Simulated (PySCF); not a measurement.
# C2H2CaFO at 2 levels of theory: results, times and hardware

C2H2CaFO has 7 atoms, and is taken here with a charge of +1 and with spin multiplicity 1. A run at the ωB97X-D3(BJ)/ma-def2-TZVP level (192 basis functions) took 16 s in PySCF, on 1 thread of an Intel Xeon at 2.7 GHz.

Neighbour distances include: Ca–O 2.01 Å, Ca–C 2.50 to 2.74 Å, C–F 1.32 Å, C–O 1.32 Å. Single points, run with PySCF 2.14.0 (with in-house routines). Settings: density fitting. Hardware for each run: 1 thread of an Intel Xeon at 2.7 GHz.

| Method | Basis | Energy (hartree) | HOMO–LUMO gap (eV) | Wall time |
| --- | --- | --- | --- | --- |
| BP86-D3(BJ) | def2-SV(P) (84 functions) | −929.65248 | 2.96 | 9.7 s |
| ωB97X-D3(BJ) | ma-def2-TZVP (192 functions) | −930.00937 | 8.08 | 16 s |

No cost ratio is given, since the runs differ in settings.

Each time is the wall time of a single run on a shared host, where other jobs can slow it. Results belong to these settings; their convergence is not shown here.
